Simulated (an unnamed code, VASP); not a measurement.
# BiAsO4 at 3 levels of theory: results, times and hardware

The system is a periodic cell of composition BiAsO4. A run at the HSE06 level (24 atoms, 4×2×2 k mesh) needed 3.2 min in the unnamed code, on 6 threads of an AMD EPYC 9R45 (Zen 5).

Cell: 24 atoms, space group P2_1/c, edges of 6.744, 7.211 and 8.300 Å, angles of 90°, 126.7° and 90°, 13.49 Å³ per atom. Single points with forces, stress, DOS, Bader charges, populations and fields on a grid, computed with the unnamed code. Settings: no spin polarisation. Each one ran with 6 threads of an AMD EPYC 9R45 (Zen 5).

| Method | Basis | k mesh | Gap (eV) | Pressure (GPa) | Largest force (eV/Å) | Wall time | Notes |
| --- | --- | --- | --- | --- | --- | --- | --- |
| r²SCAN | PAW (an earlier set), 500 eV | 4×4×4 | 3.95 | 0.0 | 0.012 | 50 s | also bands on a path |
| HSE06 | PAW (an earlier set), 420 eV | 4×2×2 | 4.82 | −1.0 | 0.261 | 3.2 min | also bands on a path |
| PBE0 | PAW (an earlier set), 420 eV | 4×2×2 | 5.54 | −1.0 | 0.258 | 97 s |  |

No ratio to r²SCAN is drawn for HSE06 or PBE0, since the runs differ in settings.

Starting cell: 24 atoms, space group P2_1/c, edges of 6.732, 7.159 and 8.302 Å, angles of 90°, 126.8° and 90°, 13.35 Å³ per atom. Relaxation of cell and atoms, run with the unnamed code. Settings: plane waves to 500 eV with PAW (an earlier set); a 2×2×2 k mesh; no spin polarisation. r²SCAN took 31 s on 6 threads of an AMD EPYC 9R45 (Zen 5). Result: relaxed volume 13.49 Å³/atom, gap 3.95 eV.

Cell: 24 atoms, space group P2_1/c, edges of 6.732, 7.159 and 8.302 Å, angles of 90°, 126.8° and 90°, 13.35 Å³ per atom. Single point with forces, stress and field gradients, run with VASP 6.6.1. Settings: plane waves to 580 eV with PAW (As, Bi_d, O); a 4×3×4 k mesh; no spin polarisation. r²SCAN result: gap 3.99 eV, pressure −0.3 GPa, largest force 0.320 eV/Å.

The HSE06 run was launched with `dft run input.yaml --threads 6 --pin off --max-ram 14336MiB --backend cpu --events-out ev --progress --plain --runs-dir out`.

Times are wall-clock times, each measured once on a host shared with other jobs, which makes it rough. The unnamed code was a development build of December 2026, and later builds may differ in speed. Gaps are read on the k mesh, which can miss the band edges. Results belong to these settings; their convergence is not shown here.
